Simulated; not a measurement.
# ZrCo2Al: results and run times by method

The system is a crystal of composition ZrCo2Al. A relaxation of cell and atoms at the r²SCAN level (4 atoms, 14×14×14 k mesh) took 3.0 min, on 1 thread of an Arm Neoverse V2. Every run below took under five minutes.

Starting cell: 4 atoms, space group Fm-3m, edges of 4.272 Å, angles of 60°, 13.78 Å³ per atom. Relaxations of cell and atoms, computed with an electronic-structure code. Further output: populations. Settings: a 14×14×14 k mesh; spin-polarised.

| Method | Basis | Relaxed volume (Å³/atom) | Gap (eV) | Net moment (μB) | Wall time | Hardware |
| --- | --- | --- | --- | --- | --- | --- |
| PBE | PAW, 420 eV | 13.97 | none | 1.00 | 1.7 min | 1 thread, Arm Neoverse V1 |
| r²SCAN | PAW, 500 eV | 13.81 | none | 1.00 | 3.0 min | 1 thread, Arm Neoverse V2 |

No cost ratio is given, since the runs differ in hardware and settings.

The r²SCAN run was launched with `dft run input.yaml --threads 1 --pin off --max-ram 2560MiB --backend cpu --events-out ev --progress --plain --runs-dir out`.

Each time is the wall time of a single run on a shared host, where other jobs can slow it. The times of the program are those of a development build of December 2026. With spin, its times can include a search for a lower state. Some runs may not have reached the lowest state. The results hold for the settings shown, and need not be converged.
